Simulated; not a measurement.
# C4H12O2Si at 3 levels of theory: results, times and hardware

C4H12O2Si (SMILES CC(C)(C)[SiH](O)O) has 19 atoms, and is taken here as neutral and with spin multiplicity 1. A run at the CCSD(T)/def2-SVP level (162 basis functions) took 61 s, on 4 threads of an Arm Neoverse V1. Every run below took under five minutes.

Neighbour distances include: Si–O 1.67 Å, Si–C 1.89 Å, C–C 1.54 Å, Si–H 1.49 Å. Single points, run with an electronic-structure code. Hardware for each run: 4 threads of an Arm Neoverse V1.

| Method | Basis | Energy (hartree) | Correlation energy (hartree) | Wall time | Notes |
| --- | --- | --- | --- | --- | --- |
| MP2 | def2-TZVPP (396 functions) | −598.68895 | −1.31864 | 15 s | 11 frozen orbitals |
| CCSD(T) | def2-SVP (162 functions) | −598.05729 | −1.16121 | 61 s | 11 frozen orbitals |

No cost ratio is given, since the runs differ in settings.

Another geometry was used too. Neighbour distances include: Si–O 1.63 Å, Si–C 1.91 Å, C–C 1.53 Å, Si–H 1.46 Å. Single point, run with an electronic-structure code. Settings: def2-SVP (162 functions); no search from other starts. r²SCAN-D4 took 2.7 s on 4 threads of an Arm Neoverse V1. Result: energy −599.16379 hartree.

The CCSD(T)/def2-SVP run was launched with `dft run input.yaml --threads 4 --pin off --max-ram 7830MiB --events-out events.jsonl --progress --plain --runs-dir runs`.

Times are wall-clock times, each measured once on a host shared with other jobs, which makes it rough. The times of the program are those of a development build of December 2026. Unless noted, its times include a search for a lower state from other starts. Results belong to these settings; their convergence is not shown here.
